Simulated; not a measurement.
# C8H10O at 8 levels of theory: results, times and hardware

C8H10O (SMILES Cc1ccc(O)c(C)c1) has 19 atoms, and is taken here as neutral and with spin multiplicity 1. A run at the CCSD(T)/cc-pVDZ level (167 basis functions) needed 1.8 min, on 4 threads of an Arm Neoverse V1. Every run below took under five minutes.

Neighbour distances: C–O 1.37 Å, C–C 1.39 to 1.51 Å, O–H 0.96 Å, C–H 1.08 to 1.09 Å. Single points, run with an electronic-structure code. Each run used 4 threads of an Arm Neoverse V1.

| Method | Basis | Energy (hartree) | Dipole (D) | Wall time | Notes |
| --- | --- | --- | --- | --- | --- |
| PBE-D4 | def2-TZVPP | −385.77703 | 0.91 | 8.0 s | also forces |
| r²SCAN-D4 | def2-TZVPP | −386.03631 | 0.91 | 15 s | also forces |
| B3LYP-D4 | def2-TZVPP | −386.29066 | 0.95 | 21 s | also forces |
| PBE0-D4 | def2-TZVPP | −385.81145 | 0.94 | 21 s | also forces |
| ωB97M-V | def2-TZVPP | −386.08998 | 0.96 | 41 s | also forces |
| B2PLYP | def2-TZVPP | −385.92018 | – | 26 s |  |
| MP2 | cc-pVTZ (401 functions) | −385.30799 | – | 17 s |  |
| CCSD(T) | cc-pVDZ (167 functions) | −385.03601 | – | 1.8 min |  |

With matching settings and hardware, r²SCAN-D4/def2-TZVPP took about 1.8 times as long as PBE-D4/def2-TZVPP, and ωB97M-V/def2-TZVPP about 5.2 times. No ratio to PBE-D4/def2-TZVPP is drawn for B2PLYP/def2-TZVPP, MP2/cc-pVTZ or CCSD(T)/cc-pVDZ, since the runs differ in settings.

The CCSD(T)/cc-pVDZ run was launched with `dft run input.yaml --threads 4 --pin off --max-ram 11264MiB --backend cpu --events-out ev --progress --plain --runs-dir out`.

Times are wall-clock times, each measured once on a host shared with other jobs, which makes it rough. The times of the program are those of a development build of December 2026. Unless noted, its times include a search for a lower state from other starts. Results belong to these settings; their convergence is not shown here.
